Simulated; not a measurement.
Li31InCl32 at 2 levels of theory: results, times and hardware

The system is a supercell of composition Li31InCl32. A run at the HSE06 level (64 atoms, 1×1×1 shifted k mesh) took 11 s, on one NVIDIA GB200 GPU and 8 threads of an Arm Neoverse V2. Every run below took under a minute.

Cell: 64 atoms, edges of 10.133 Å, angles of 90°, 16.26 Å³ per atom. Single points with forces, populations and analysis of states, run with an electronic-structure code. Settings: a 1×1×1 shifted k mesh; no spin polarisation; symmetry off. Each run used one NVIDIA GB200 GPU and 8 threads of an Arm Neoverse V2.

Method  Basis        Gap (eV)  Largest force (eV/Å)  Wall time
r²SCAN  PAW, 500 eV  4.10      0.024                 3.1 s
HSE06   PAW, 420 eV  4.58      0.070                 11 s

No cost ratio is given, since the runs differ in settings.

The HSE06 run was launched with:
    dft run in.yaml --threads 8 --pin off --max-ram 118750MiB --runs-dir r --events-out ev --progress --plain --backend cuda --devices 0, --max-vram 170GiB

Each time is the wall time of a single run on a shared host, where other jobs can slow it. Other jobs may have used the GPU too. The program was a development build of December 2026, and later builds may differ in speed. Gaps lie between the cell's highest filled and lowest empty level on the k mesh. The results hold for the settings shown, and need not be converged.
